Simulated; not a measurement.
# Timings for KRhS2: PBE and r²SCAN

The system is a crystal of composition KRhS2. A run at the r²SCAN level (4 atoms, 12×12×4 k mesh) needed 13 s, on 1 thread of an Intel Xeon Platinum 8488C (Sapphire Rapids).

Starting cell: 4 atoms, space group P-3m1, edges of 3.761, 3.761 and 7.087 Å, angles of 90°, 90° and 120°, 21.70 Å³ per atom. Relaxation of cell and atoms, computed with an electronic-structure code. Further output: populations. Settings: plane waves to 420 eV with PAW; a 4×4×2 k mesh; spin-polarised. PBE took 9.4 s on 1 thread of an Intel Xeon Platinum 8488C (Sapphire Rapids). Result: relaxed volume 20.60 Å³/atom, gap 1.37 eV.

Another cell: 4 atoms, space group P-3m1, edges of 3.693, 3.693 and 6.984 Å, angles of 90°, 90° and 120°, 20.62 Å³ per atom. Single point with forces and stress, run with an electronic-structure code. Settings: plane waves to 500 eV with PAW; a 12×12×4 k mesh; no spin polarisation. r²SCAN took 13 s on 1 thread of an Intel Xeon Platinum 8488C (Sapphire Rapids). Result: gap 1.38 eV, pressure −1.2 GPa, largest force 0.117 eV/Å.

The r²SCAN run was launched with `dft run input.yaml --threads 1 --pin off --max-ram 2560MiB --backend cpu --events-out ev --progress --plain --runs-dir out`.

Times are wall-clock times, each measured once on a host shared with other jobs, which makes it rough. The times of the program are those of a development build of December 2026. Gaps are read on the k mesh, which can miss the band edges. Some runs may not have reached the lowest state. Results belong to these settings; their convergence is not shown here.
